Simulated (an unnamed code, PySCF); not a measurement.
# How long does CCSD(T) take for C2H7BOSi?

C2H7BOSi (SMILES BC=CO[SiH3]) has 12 atoms, and is taken here as neutral and with spin multiplicity 1. A run at the CCSD(T)/def2-TZVPP level (264 basis functions) took 2.7 min in the unnamed code, on 4 threads of an Arm Neoverse V1.

Neighbour distances include: Si–O 1.67 Å, C–O 1.34 Å, C–C 1.35 Å, B–C 1.51 Å. Single points, run with the unnamed code. Hardware for each run: 4 threads of an Arm Neoverse V1.

| Method | Basis | Energy (hartree) | Correlation energy (hartree) | HOMO–LUMO gap (eV) | Dipole (D) | Wall time | Notes |
| --- | --- | --- | --- | --- | --- | --- | --- |
| PBE-D4 | def2-TZVPP (264 functions) | −469.67655 | – | 4.00 | 3.03 | 2.5 s | also forces |
| r²SCAN-D4 | def2-TZVPP (264 functions) | −469.92916 | – | 4.44 | 2.93 | 4.9 s | also forces |
| B3LYP-D4 | def2-TZVPP (264 functions) | −470.11091 | – | 5.56 | 2.85 | 4.5 s | also forces |
| PBE0-D4 | def2-TZVPP (264 functions) | −469.72367 | – | 5.99 | – | 2.9 s |  |
| ωB97X-V | def2-TZVPP (264 functions) | −469.95934 | – | 10.36 | – | 8.0 s |  |
| B2PLYP | def2-TZVPP (264 functions) | −469.79130 | – | – | – | 5.5 s | 9 frozen orbitals |
| MP2 | def2-QZVPP (508 functions) | −469.22866 | −0.83246 | – | – | 23 s | 9 frozen orbitals |
| CCSD(T) | def2-TZVPP (264 functions) | −469.23769 | −0.85931 | – | – | 2.7 min | 9 frozen orbitals |

With matching settings and hardware, r²SCAN-D4/def2-TZVPP took about 2.0 times as long as PBE-D4/def2-TZVPP, and B3LYP-D4/def2-TZVPP about 1.8 times. No ratio to PBE-D4/def2-TZVPP is drawn for the other higher levels, since the runs differ in settings.

Another geometry was used too. Neighbour distances include: Si–O 1.69 Å, C–O 1.33 Å, C–C 1.35 Å, B–C 1.52 Å. NMR calculations, run with PySCF 2.14.0 (with in-house routines). Settings: pcSseg-2 (285 functions); density fitting. Hardware for each run: 1 thread of an Arm Neoverse V2.

| Method | Mean C shielding (ppm) | Mean H shielding (ppm) | HOMO–LUMO gap (eV) |
| --- | --- | --- | --- |
| PBE | 21.5 | 25.05 | 3.94 |
| B3LYP | 20.9 | 25.47 | 5.49 |

The CCSD(T)/def2-TZVPP run was launched with `dft run in.yaml --threads 4 --pin off --events-out ev --progress --plain --max-ram 10444MiB`.

Each time is the wall time of a single run on a host shared with other jobs, which makes it rough. The unnamed code was a development build of December 2026, and later builds may differ in speed. Unless noted, its times include a search for a lower state from other starts. The results hold for the settings shown, and need not be converged.
